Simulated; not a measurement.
# What HF and r²SCAN cost for C5H7FOSe

C5H7FOSe (SMILES CCC1OC=C(F)[Se]1) has 15 atoms, and is taken here as neutral and with spin multiplicity 1. A run at the r²SCAN-D4/def2-SVP level (165 basis functions) needed 3.0 s, on 4 threads of an Arm Neoverse V1.

Neighbour distances include: C–Se 1.91 to 2.02 Å, C–F 1.33 Å, C–O 1.36 to 1.41 Å, C–C 1.33 to 1.53 Å. Single points, computed with an electronic-structure code. Each one ran with 4 threads of an Arm Neoverse V1.

| Method | Basis | Energy (hartree) | Wall time | Notes |
| --- | --- | --- | --- | --- |
| r²SCAN-D4 | def2-SVP (165 functions) | −2770.54499 | 3.0 s | no search from other starts |
| HF | STO-3G (60 functions) | −2736.52616 | 0.41 s |  |

No cost ratio is given, since the runs differ in settings.

The r²SCAN-D4/def2-SVP run was launched with `dft run input.yaml --threads 4 --pin off --max-ram 7830MiB --events-out events.jsonl --progress --plain --runs-dir runs`.

Times are wall-clock times, each measured once on a host shared with other jobs, which makes it rough. The times of the program are those of a development build of December 2026. Unless noted, its times include a search for a lower state from other starts. Results belong to these settings; their convergence is not shown here.
